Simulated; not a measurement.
# The cost of calculations on AlGeSiH6

AlGeSiH6 has 9 atoms, and is taken here as neutral and with spin multiplicity 2. A run at the r²SCAN-D4/def2-SVP level (98 basis functions) needed 3.3 s, on 2 threads of an Intel Xeon Platinum 8259CL (Cascade Lake).

Neighbour distances include: Al–Ge 2.45 Å, Al–Si 2.44 Å, Ge–H 1.67 to 1.85 Å, Si–H 1.48 Å. Single points, computed with an electronic-structure code. Settings: unrestricted. Each one ran with 2 threads of an Intel Xeon Platinum 8259CL (Cascade Lake).
- r²SCAN-D4 (def2-SVP, 98 functions; no search from other starts): 3.3 s; energy −2611.96592 hartree
- HF (STO-3G, 42 functions): 0.56 s; energy −2579.72330 hartree

No ratio is drawn from the two times, since the runs differ in settings.

The r²SCAN-D4/def2-SVP run was launched with `dft run input.yaml --threads 2 --pin off --max-ram 4350MiB --events-out events.jsonl --progress --plain --runs-dir runs`.

Each time is the wall time of a single run on a host shared with other jobs, which makes it rough. The times of the program are those of a development build of December 2026. Unless noted, its times include a search for a lower state from other starts. Results belong to these settings; their convergence is not shown here.
